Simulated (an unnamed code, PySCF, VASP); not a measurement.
# What PBE cost for C2H6

The system is C2H6 in a periodic box.

Cell: 8 atoms, edges of 13.084, 13.584 and 14.084 Å, angles of 90°. Single points, computed with the unnamed code. Settings: a 1×1×1 k mesh; no spin polarisation. Each one ran with one NVIDIA H100 GPU and 2 threads of an AMD EPYC 7R13 (Zen 3).

| Method | Basis | Gap (eV) | Largest force (eV/Å) | Wall time | Notes |
| --- | --- | --- | --- | --- | --- |
| PBE | PAW, 420 eV | 7.59 | 0.005 | 1.8 s | also forces |
| revPBE-D3(BJ) | PAW, 420 eV | 7.52 | 0.128 | 1.5 s | also forces |
| r²SCAN | PAW, 500 eV | 8.36 | 0.256 | 3.0 s | also forces |
| HSE06-D3(BJ) | PAW, 420 eV | 8.77 | – | 3.2 s |  |

No ratio to PBE is drawn for r²SCAN or HSE06-D3(BJ), since the runs differ in settings. From PBE to HSE06-D3(BJ) the gap goes from 7.59 to 8.77 eV.

Another structure of this composition: 8 atoms, edges of 12.000 Å, angles of 90°. Single points, computed with PySCF 2.14.0. Settings: Gaussian basis cc-pvdz (all-electron); a 1×1×1 k mesh; no spin polarisation; integrals read from an earlier run. Hardware for each run: 2 threads of an Intel Xeon at 2.7 GHz.

| Method | Gap (eV) | Correlation energy (eV/atom) | Notes |
| --- | --- | --- | --- |
| RPA@PBE | – | −1.782 | 2 frozen bands |
| G₀W₀@PBE0 | 16.31 | – | 2 frozen bands |

The 16.31 eV of G₀W₀@PBE0 is a quasiparticle gap; its starting point has 11.69 eV.

Another structure of this composition: 8 atoms, edges of 13.000, 12.000 and 12.000 Å, angles of 90°. Single points with forces and stress, computed with VASP 6.6.1. Settings: a 1×1×1 k mesh; no spin polarisation.

| Method | Basis | Gap (eV) | Largest force (eV/Å) | Notes |
| --- | --- | --- | --- | --- |
| PBE | PAW (C, H), 520 eV | 7.55 | 0.024 |  |
| r²SCAN | PAW (C, H), 580 eV | 8.33 | 0.199 |  |
| PBE0 | PAW (C, H), 520 eV | 9.28 | 0.218 | PRECFOCK = Fast |

The gap is 1.73 eV wider with PBE0 than with PBE.

The G₀W₀@PBE0 run was launched with `OMP_NUM_THREADS=2 python -u run.py > log`.

Times are wall-clock times, each measured once on a shared host, where other jobs can slow it. Other jobs may have used the GPU too. The unnamed code was a development build of December 2026, and later builds may differ in speed. Gaps lie between the cell's highest filled and lowest empty level on the k mesh. The results hold for the settings shown, and need not be converged.
